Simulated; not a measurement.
The cost of calculations on KSbCl6

The system is a crystal of composition KSbCl6. A run at the HSE06 level (16 atoms, 2×2×2 k mesh) took 47 s, on one NVIDIA H100 GPU and 2 threads of an AMD EPYC 7R13 (Zen 3).

Cell: 16 atoms, space group C2/c, edges of 6.793, 6.793 and 10.628 Å, angles of 90.6°, 90.6° and 86.3°, 30.59 Å³ per atom. Single points with forces, stress and bands on a path, computed with an electronic-structure code. Settings: no spin polarisation. Hardware for each run: one NVIDIA H100 GPU and 2 threads of an AMD EPYC 7R13 (Zen 3).

Method  Basis        k mesh  Gap (eV)  Pressure (GPa)  Largest force (eV/Å)  Wall time  Notes
PBE     PAW, 420 eV  4×4×4   2.03      1.5             0.260                 6.9 s
r²SCAN  PAW, 500 eV  4×4×4   2.43      0.0             0.002                 7.7 s      also fields on a grid
HSE06   PAW, 420 eV  2×2×2   3.32      0.0             0.201                 47 s
PBE0    PAW, 420 eV  2×2×2   4.07      −0.1            0.218                 46 s       also fields on a grid

No ratio to PBE is drawn for r²SCAN, HSE06 or PBE0, since the runs differ in settings.

Starting cell: 16 atoms, space group C2/c, edges of 7.081, 7.081 and 11.253 Å, angles of 91°, 91° and 73.5°, 33.81 Å³ per atom. Relaxation of cell and atoms, computed with an electronic-structure code. Settings: plane waves to 500 eV with PAW; a 4×4×2 k mesh; no spin polarisation. r²SCAN took 69 s on one NVIDIA H100 GPU and 2 threads of an AMD EPYC 7R13 (Zen 3). Result: relaxed volume 30.59 Å³/atom, gap 2.43 eV.

Times are wall-clock times, each measured once on a shared host, where other jobs can slow it. Other jobs may have used the GPU too. The times of the program are those of a development build of December 2026. Gaps are read on the k mesh, which can miss the band edges. Results belong to these settings; their convergence is not shown here.
